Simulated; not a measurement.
# Timings for C2H6BFOS: PBE, CCSD(T) and more

C2H6BFOS (SMILES CB(F)C(O)S) has 12 atoms, and is taken here as neutral and with spin multiplicity 1. A run at the CCSD(T)/def2-TZVPP level (281 basis functions) needed 4.4 min, on 4 threads of an AMD EPYC 7R43 (Zen 3). Every run below took under five minutes.

Neighbour distances include: C–S 1.91 Å, B–F 1.35 Å, C–O 1.38 Å, B–C 1.56 Å. Single points, run with an electronic-structure code. Each one ran with 4 threads of an AMD EPYC 7R43 (Zen 3).

| Method | Basis | Energy (hartree) | Correlation energy (hartree) | HOMO–LUMO gap (eV) | Dipole (D) | Wall time | Notes |
| --- | --- | --- | --- | --- | --- | --- | --- |
| PBE-D4 | def2-TZVPP (281 functions) | −677.64052 | – | 4.68 | 1.67 | 2.6 s | also forces |
| r²SCAN-D4 | def2-TZVPP (281 functions) | −677.95976 | – | 5.22 | 1.81 | 4.6 s | also forces |
| PBE0-D4 | def2-TZVPP (281 functions) | −677.68813 | – | 6.87 | – | 3.4 s |  |
| ωB97M-V | def2-TZVPP (281 functions) | −678.00403 | – | 10.89 | 1.86 | 13 s | also forces |
| ωB97X-V | def2-TZVPP (281 functions) | −677.97760 | – | 11.32 | – | 7.5 s |  |
| B2PLYP | def2-TZVPP (281 functions) | −677.79663 | – | – | – | 7.0 s | 10 frozen orbitals |
| MP2 | def2-QZVPP (535 functions) | −677.15631 | −1.19901 | – | – | 25 s | 10 frozen orbitals |
| CCSD(T) | def2-TZVPP (281 functions) | −677.13381 | −1.20026 | – | – | 4.4 min | 10 frozen orbitals |

On like hardware and at like settings, r²SCAN-D4/def2-TZVPP took about 1.8 times as long as PBE-D4/def2-TZVPP, and ωB97M-V/def2-TZVPP about 5.0 times. No ratio to PBE-D4/def2-TZVPP is drawn for the other higher levels, since the runs differ in settings.

The CCSD(T)/def2-TZVPP run was launched with `dft run in.yaml --threads 4 --pin off --events-out ev --progress --plain --max-ram 10444MiB`.

Times are wall-clock times, each measured once on a host shared with other jobs, which makes it rough. The program was a development build of December 2026, and later builds may differ in speed. Unless noted, its times include a search for a lower state from other starts. Results belong to these settings; their convergence is not shown here.
